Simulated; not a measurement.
Timings for C6H4O2Se: r²SCAN, CCSD(T) and more

C6H4O2Se (SMILES O=Cc1ccc(C=O)[se]1) has 13 atoms, and is taken here as neutral and with spin multiplicity 1. A run at the CCSD(T)/def2-SVP level (164 basis functions) needed 3.9 min, on 2 threads of an Intel Xeon at 2.5 GHz (Skylake/Cascade Lake).

Neighbour distances: C–Se 1.88 Å, C–O 1.21 Å, C–C 1.38 to 1.47 Å, C–H 1.09 to 1.12 Å. Single points, computed with an electronic-structure code. Each one ran with 2 threads of an Intel Xeon at 2.5 GHz (Skylake/Cascade Lake).

Method   Basis                       Energy (hartree)  Correlation energy (hartree)  Wall time  Notes
MP2      def2-TZVPP (352 functions)  −2780.87960       −1.66777                      63 s       17 frozen orbitals
CCSD(T)  def2-SVP (164 functions)    −2779.93030       −1.45337                      3.9 min    17 frozen orbitals

No cost ratio is given, since the runs differ in settings.

Another geometry was used too. Neighbour distances: C–Se 1.86 Å, C–O 1.21 Å, C–C 1.38 to 1.44 Å, C–H 1.08 to 1.11 Å. Single point, run with an electronic-structure code. Settings: def2-SVP (164 functions); no search from other starts. r²SCAN-D4 took 7.5 s on 2 threads of an Intel Xeon at 2.5 GHz (Skylake/Cascade Lake). Result: energy −2782.23468 hartree, HOMO–LUMO gap 2.79 eV.

The CCSD(T)/def2-SVP run was launched with:
    dft run input.yaml --threads 2 --pin off --max-ram 5220MiB --events-out events.jsonl --progress --plain --runs-dir runs

Times are wall-clock times, each measured once on a shared host, where other jobs can slow it. The times of the program are those of a development build of December 2026. Unless noted, its times include a search for a lower state from other starts. Results belong to these settings; their convergence is not shown here.
